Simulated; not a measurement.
# The cost of calculations on As2Te2

As2Te2 has 4 atoms, and is taken here as neutral and with spin multiplicity 3, which need not be its ground state. A run at the CCSD(T)/def2-SVP level (116 basis functions) finished in 79 s, on 4 threads of an Arm Neoverse V1, building on an earlier run. Every run below took under five minutes.

Neighbour distances: Te–Te 3.34 Å, As–Te 2.62 to 2.91 Å, As–As 2.46 Å. Single points, computed with an electronic-structure code. Settings: unrestricted; no search from other starts. Each one ran with 4 threads of an Arm Neoverse V1.

| Method | Basis | Energy (hartree) | Correlation energy (hartree) | Wall time | Notes |
| --- | --- | --- | --- | --- | --- |
| PBE-D4 | def2-TZVP (196 functions) | −5007.19598 | – | 6.0 s | core potential; started from an earlier run |
| revPBE-D4 | def2-TZVP (196 functions) | −5007.61611 | – | 6.0 s | core potential; started from an earlier run |
| r²SCAN-D4 | def2-TZVP (196 functions) | −5008.04731 | – | 19 s | core potential; started from an earlier run |
| HF | STO-3G (90 functions) | −17512.86563 | – | 4.9 s |  |
| LC-ωPBE | def2-TZVP (196 functions) | −5007.26413 | – | 18 s | core potential; started from an earlier run |
| PBE0-D4 | def2-TZVP (196 functions) | −5007.33824 | – | 26 s | core potential; started from an earlier run |
| MP2 | def2-TZVP (196 functions) | −5003.84396 | −1.40853 | 12 s | 26 frozen orbitals; core potential; started from an earlier run |
| CCSD(T) | def2-SVP (116 functions) | −5002.56606 | −0.71375 | 79 s | 26 frozen orbitals; core potential; started from an earlier run |

No ratio to PBE-D4/def2-TZVP is drawn for the higher levels, because of different settings or a start from an earlier run. ⟨S²⟩ of the unrestricted determinant reaches 2.40, against 2.00 for a pure spin state.

The CCSD(T)/def2-SVP run was launched with `dft run in.yaml --threads 4 --pin off --events-out ev --progress --plain --max-ram 4787MiB`.

Each time is the wall time of a single run on a host shared with other jobs, which makes it rough. The program was a development build of December 2026, and later builds may differ in speed. Results belong to these settings; their convergence is not shown here.
